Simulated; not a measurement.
What PBE and r²SCAN cost for MgLaAu2

The system is a crystal of composition MgLaAu2. A relaxation of cell and atoms at the r²SCAN level (4 atoms, 12×12×12 k mesh) needed 88 s, on 1 thread of an Arm Neoverse V1. Every run below took under five minutes.

Starting cell: 4 atoms, space group Fm-3m, edges of 5.064 Å, angles of 60°, 22.96 Å³ per atom. Relaxations of cell and atoms, computed with an electronic-structure code. Settings: a 12×12×12 k mesh; no spin polarisation.

Method  Basis        Relaxed volume (Å³/atom)  Gap (eV)  Wall time  Hardware
PBE     PAW, 420 eV  23.39                     none      35 s       1 thread, Intel Xeon Platinum 8488C (Sapphire Rapids)
r²SCAN  PAW, 500 eV  23.02                     none      88 s       1 thread, Arm Neoverse V1

No cost ratio is given, since the runs differ in hardware and settings.

The r²SCAN run was launched with:
    dft run input.yaml --threads 1 --pin off --max-ram 2560MiB --backend cpu --events-out ev --progress --plain --runs-dir out

Times are wall-clock times, each measured once on a host shared with other jobs, which makes it rough. The program was a development build of December 2026, and later builds may differ in speed. Results belong to these settings; their convergence is not shown here.
